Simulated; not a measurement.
What RPA@PBE and PBE0 cost for C6H10

C6H10 has 16 atoms, and is taken here with a charge of −1 and with spin multiplicity 2. A run at the PBE0-D3(BJ)/cc-pVTZ level (320 basis functions) finished in 50 s, on one NVIDIA H100 GPU and 2 threads of an AMD EPYC 7R13 (Zen 3). Every run below took under a minute.

Neighbour distances: C–C 1.33 to 1.54 Å, C–H 1.08 to 1.10 Å. Single point, computed with an electronic-structure code. Settings: STO-3G (40 functions); unrestricted; density fitting. RPA@PBE (6 frozen orbitals) took 2.0 s on 2 threads of an AMD EPYC 7R13 (Zen 3). Result: energy −230.54156 hartree, correlation energy −0.57412 hartree.

Another geometry was used too. Neighbour distances: C–C 1.28 to 1.76 Å, C–H 0.52 to 1.29 Å. No bond of normal length joins C6H9 and H, which come within 1.41 Å. The geometry need not be a minimum. Single point, computed with an electronic-structure code. Settings: cc-pVTZ (320 functions); restricted open-shell. PBE0-D3(BJ) took 50 s on one NVIDIA H100 GPU and 2 threads of an AMD EPYC 7R13 (Zen 3). Result: energy −232.64615 hartree.

A busy host probably lengthened the run of PBE0-D3(BJ).

The PBE0-D3(BJ)/cc-pVTZ run was launched with:
    dft run in.yaml --threads 2 --pin off --events-out ev --progress --plain --max-ram 32768MiB --backend cuda --devices 0, --max-vram 18GiB

Each time is the wall time of a single run on a host shared with other jobs, which makes it rough. Other jobs may have used the GPU too. The program was a development build of December 2026, and later builds may differ in speed. Unless noted, its times include a search for a lower state from other starts. The results hold for the settings shown, and need not be converged.
